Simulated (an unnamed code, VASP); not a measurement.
# Timings for InBi: PBE, HSE06 and more

The system is a crystal of composition InBi. A run at the HSE06 level (4 atoms, 6×6×2 k mesh) needed 2.9 h in VASP, with 1 MPI rank on an AMD EPYC (Zen 5).

Cell: 4 atoms, space group P6_3/mmc, edges of 4.339, 4.339 and 7.588 Å, angles of 90°, 90° and 120°, 30.93 Å³ per atom. Single points with forces and stress, computed with VASP 6.6.1. Settings: no spin polarisation. Each one ran with 1 MPI rank on an AMD EPYC (Zen 5).

| Method | Basis | k mesh | Gap (eV) | Pressure (GPa) | Wall time |
| --- | --- | --- | --- | --- | --- |
| PBE | PAW (Bi_d, In_d), 500 eV | 12×12×4 | none | 1.4 | 2.0 min |
| r²SCAN | PAW (Bi_d, In_d), 550 eV | 6×6×4 | none | 0.0 | 7.5 min |
| HSE06 | PAW (Bi_d, In_d), 400 eV | 6×6×2 | none | −0.5 | 2.9 h |

No ratio to PBE is drawn for r²SCAN or HSE06, since the runs differ in settings. The times of r²SCAN and HSE06 include a first step with PBE, which took 57 s and 24 s.

Starting cell: 4 atoms, space group P6_3/mmc, edges of 4.481, 4.481 and 7.387 Å, angles of 90°, 90° and 120°, 32.11 Å³ per atom. Relaxation of cell and atoms, run with the unnamed code. Further output: fields on a grid. Settings: plane waves to 500 eV with PAW; a 6×6×4 k mesh; no spin polarisation; r²SCAN. Result: relaxed volume 30.93 Å³/atom, no gap.

Each step of the HSE06 run was launched with `mpirun -np 1 vasp_std > vasp.out`.

Times are wall-clock times, each measured once on a shared host, where other jobs can slow it. Results belong to these settings; their convergence is not shown here.
